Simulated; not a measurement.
# Timings for Si3H3OF: r²SCAN, CCSD(T) and more

Si3H3OF (SMILES F[SiH]1[Si-]=[O+][SiH2]1) has 8 atoms, and is taken here as neutral and with spin multiplicity 1. A run at the CCSD(T)/def2-SVP level (97 basis functions) needed 6.3 s, on 1 thread of an Intel Xeon 6975P-C (Granite Rapids).

Neighbour distances: Si–Si 2.35 to 2.48 Å, Si–F 1.64 Å, Si–O 1.69 to 1.73 Å, Si–H 1.49 to 1.51 Å. Single points, computed with an electronic-structure code. Each one ran with 1 thread of an Intel Xeon 6975P-C (Granite Rapids).
- MP2 (def2-TZVPP, 230 functions; 17 frozen orbitals): 7.5 s; energy −1043.84261 hartree, correlation energy −0.81223 hartree
- CCSD(T) (def2-SVP, 97 functions; 17 frozen orbitals): 6.3 s; energy −1043.17907 hartree, correlation energy −0.69368 hartree

No cost ratio is given, since the runs differ in settings.

Another geometry was used too. Neighbour distances: Si–Si 2.33 to 2.39 Å, Si–F 1.65 Å, Si–O 1.64 to 1.70 Å, Si–H 1.46 to 1.47 Å. Single point, computed with an electronic-structure code. Settings: def2-SVP (97 functions); no search from other starts. r²SCAN-D4 took 1.6 s on 1 thread of an Intel Xeon 6975P-C (Granite Rapids). Result: energy −1044.82178 hartree, HOMO–LUMO gap 2.00 eV.

The CCSD(T)/def2-SVP run was launched with `dft run input.yaml --threads 1 --pin off --max-ram 2610MiB --events-out events.jsonl --progress --plain --runs-dir runs`.

Times are wall-clock times, each measured once on a host shared with other jobs, which makes it rough. The times of the program are those of a development build of December 2026. Unless noted, its times include a search for a lower state from other starts. Results belong to these settings; their convergence is not shown here.
